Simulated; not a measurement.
# What MP2 and CCSD(T) cost for C2H5BO2

C2H5BO2 has 10 atoms, and is taken here as neutral and with spin multiplicity 1. A run at the CCSD(T)/def2-SVP level (95 basis functions) took 7.2 s, on 2 threads of an Arm Neoverse V1.

Neighbour distances include: C–O 1.45 Å, B–O 1.35 to 1.38 Å, C–C 1.54 Å, B–C 1.58 to 1.99 Å. Single points, run with an electronic-structure code. Each run used 2 threads of an Arm Neoverse V1.
- MP2 (def2-TZVPP, 225 functions; 5 frozen orbitals): 4.8 s; energy −254.14520 hartree, correlation energy −0.90221 hartree
- CCSD(T) (def2-SVP, 95 functions; 5 frozen orbitals): 7.2 s; energy −253.72593 hartree, correlation energy −0.78011 hartree

No ratio is drawn from the two times, since the runs differ in settings.

The CCSD(T)/def2-SVP run was launched with `dft run input.yaml --threads 2 --pin off --max-ram 5220MiB --events-out events.jsonl --progress --plain --runs-dir runs`.

Each time is the wall time of a single run on a shared host, where other jobs can slow it. The program was a development build of December 2026, and later builds may differ in speed. Unless noted, its times include a search for a lower state from other starts. The results hold for the settings shown, and need not be converged.
